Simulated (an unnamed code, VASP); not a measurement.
# Timings for Mg5Zn3O8: r²SCAN

The system is a periodic cell of composition Mg5Zn3O8. A run at the r²SCAN level (64 atoms, 1×1×1 shifted k mesh) needed 4.4 s in the unnamed code, on one NVIDIA GB300 GPU and 8 threads of an Arm Neoverse V2.

Cell: 64 atoms, space group P1, edges of 8.468 Å, angles of 90°, 9.49 Å³ per atom. Single point with forces, populations and analysis of states, run with the unnamed code. Settings: plane waves to 500 eV with PAW; a 1×1×1 shifted k mesh; no spin polarisation; symmetry off. r²SCAN took 4.4 s on one NVIDIA GB300 GPU and 8 threads of an Arm Neoverse V2. Result: gap 4.53 eV, largest force 0.057 eV/Å.

The cell is the same as above. Single point with forces and stress, computed with VASP 6.6.1. Settings: plane waves to 520 eV with PAW (Mg, O, Zn); a 1×1×1 shifted k mesh; no spin polarisation; symmetry off; PBEsol with 1 MPI rank on an AMD EPYC 7R43 (Zen 3). Result: gap 3.76 eV, pressure 0.1 GPa, largest force 0.085 eV/Å.

The r²SCAN run was launched with `dft run in.yaml --threads 8 --pin off --max-ram 118750MiB --runs-dir r --events-out ev --progress --plain --backend cuda --devices 0,`.

Each time is the wall time of a single run on a host shared with other jobs, which makes it rough. Other jobs may have used the GPU too. The unnamed code was a development build of December 2026, and later builds may differ in speed. Gaps are read on the k mesh, which can miss the band edges. The 1×1×1 mesh is coarse, and a denser one would cost more. The results hold for the settings shown, and need not be converged.
